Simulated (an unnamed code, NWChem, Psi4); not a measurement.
# How long does CCSDT(Q) take for TiH3?

TiH3 has 4 atoms, and is taken here as neutral and with spin multiplicity 2. A run at the CCSDT(Q)/def2-TZVPP level (106 basis functions) needed 11 s in the unnamed code, on one NVIDIA H100 GPU and 2 threads of an AMD EPYC 7R13 (Zen 3).

Neighbour distances: Ti–H 1.73 Å. The geometry need not be a minimum. Single points, computed with the unnamed code.

| Method | Basis | Energy (hartree) | Correlation energy (hartree) | Wall time | Hardware | Notes |
| --- | --- | --- | --- | --- | --- | --- |
| PBE | def2-TZVPP (106 functions) | −850.91336 | – | 2.6 s | 1 × NVIDIA H100 + 2 threads, AMD EPYC 7R13 (Zen 3) | unrestricted |
| r²SCAN | def2-TZVPP (106 functions) | −851.11116 | – | 6.5 s | 1 × NVIDIA H100 + 2 threads, AMD EPYC 7R13 (Zen 3) | unrestricted; also forces |
| HF | def2-TZVPP (106 functions) | −850.08267 | – | 5.5 s | 1 thread, AMD EPYC 7R13 (Zen 3) | unrestricted |
| B3LYP | def2-TZVPP (106 functions) | −851.17591 | – | 2.9 s | 1 × NVIDIA H100 + 2 threads, AMD EPYC 7R13 (Zen 3) | unrestricted |
| r²SCANh | def2-TZVPP (106 functions) | −851.10034 | – | 3.8 s | 1 × NVIDIA H100 + 2 threads, AMD EPYC 7R13 (Zen 3) | unrestricted |
| ωB97M-V | def2-TZVPP (106 functions) | −851.07159 | – | 4.1 s | 1 × NVIDIA H100 + 2 threads, AMD EPYC 7R13 (Zen 3) | unrestricted; also forces |
| B2PLYP | def2-TZVPP (106 functions) | −850.88730 | – | 2.5 s | 1 × NVIDIA H100 + 2 threads, AMD EPYC 7R13 (Zen 3) | 9 frozen orbitals; unrestricted |
| RPA@PBE | def2-TZVPP (106 functions) | −850.33628 | −0.31040 | 7.5 s | 1 × NVIDIA H100 + 2 threads, AMD EPYC 7R13 (Zen 3) | 9 frozen orbitals; unrestricted |
| MRCISD+Q(3,3) | def2-SVP (46 functions) | −850.08245 | – | 3.9 s | 1 thread, AMD EPYC 7R13 (Zen 3) | frozen core; restricted open-shell |
| CCSD(T) | def2-TZVPP (106 functions) | −850.22902 | −0.14634 | 40 s | 1 × NVIDIA H100 + 2 threads, AMD EPYC 7R13 (Zen 3) | 9 frozen orbitals; unrestricted |
| CCSD(T) | def2-QZVPP (183 functions) | −850.25041 | −0.15074 | 14 s | 1 × NVIDIA H100 + 2 threads, AMD EPYC 7R13 (Zen 3) | 9 frozen orbitals; unrestricted |
| CCSDT(Q) | def2-TZVPP (106 functions) | −850.23066 | −0.14798 | 11 s | 1 × NVIDIA H100 + 2 threads, AMD EPYC 7R13 (Zen 3) | 9 frozen orbitals; unrestricted |
| CCSDTQ | def2-SVP (46 functions) | −850.08425 | −0.12359 | 36 s | 1 × NVIDIA H100 + 2 threads, AMD EPYC 7R13 (Zen 3) | 9 frozen orbitals; unrestricted |
| full CI | def2-SVP (46 functions) | −850.08309 | – | 68 s | 1 × NVIDIA H100 + 2 threads, AMD EPYC 7R13 (Zen 3) | 9 frozen orbitals; restricted open-shell |

No ratio to PBE/def2-TZVPP is drawn for the higher levels, because of different hardware or settings or searches for a lower state. CCSDT(Q)/def2-TZVPP lies 1.64 millihartree below CCSD(T)/def2-TZVPP.

Another geometry was used too. Neighbour distances: Ti–H 1.70 Å. Single points, computed with Psi4 1.11. Settings: unrestricted.

| Method | Basis | Energy (hartree) | Correlation energy (hartree) | Dipole (D) | Hardware | Notes |
| --- | --- | --- | --- | --- | --- | --- |
| TPSS | 6-31G* (40 functions) | −851.10725 | – | 0.16 | 1 thread, Intel Xeon Platinum 8375C (Ice Lake) | also forces |
| BHandH | cc-pVQZ (194 functions) | −849.61147 | – | 0.21 | 1 thread, AMD EPYC 9R45 (Zen 5) | density fitting |
| MP2 | cc-pV(T+d)Z (110 functions) | −850.20540 | −0.11380 | – | 1 thread, Intel Xeon Platinum 8259CL (Cascade Lake) | 9 frozen orbitals; density fitting; density fitting for correlation |

No ratio to TPSS/6-31G* is drawn for BHandH/cc-pVQZ or MP2/cc-pV(T+d)Z, since the runs differ in hardware and settings.

The geometry is the same as just above. Single points, run with NWChem 7.3.0. Settings: unrestricted. Hardware for each run: 1 thread of an AMD EPYC 9R14 (Zen 4).

| Method | Basis | Energy (hartree) | Correlation energy (hartree) | Dipole (D) | Notes |
| --- | --- | --- | --- | --- | --- |
| PBE | def2-TZVP (63 functions) | −850.90357 | – | 0.17 | also forces |
| B3LYP | 6-31G* (45 functions) | −851.09536 | – | 0.18 | Cartesian functions; also forces |
| MP2 | 6-31G** (49 functions) | −850.25651 | −0.25390 | – | 5 frozen orbitals; also forces |
| CCSD(T) | 3-21G (33 functions) | −846.10431 | −0.20676 | – | 5 frozen orbitals |

No ratio to PBE/def2-TZVP is drawn for B3LYP/6-31G*, MP2/6-31G** or CCSD(T)/3-21G, since the runs differ in settings.

The CCSDT(Q)/def2-TZVPP run was launched with `dft run in.yaml --threads 2 --pin off --events-out ev --progress --plain --max-ram 16896MiB --backend cuda --devices 0, --max-vram 18GiB`.

Times are wall-clock times, each measured once on a shared host, where other jobs can slow it. Other jobs may have used the GPU too. The times of the unnamed code are those of a development build of December 2026. Unless noted, its times include a search for a lower state from other starts. Results belong to these settings; their convergence is not shown here.
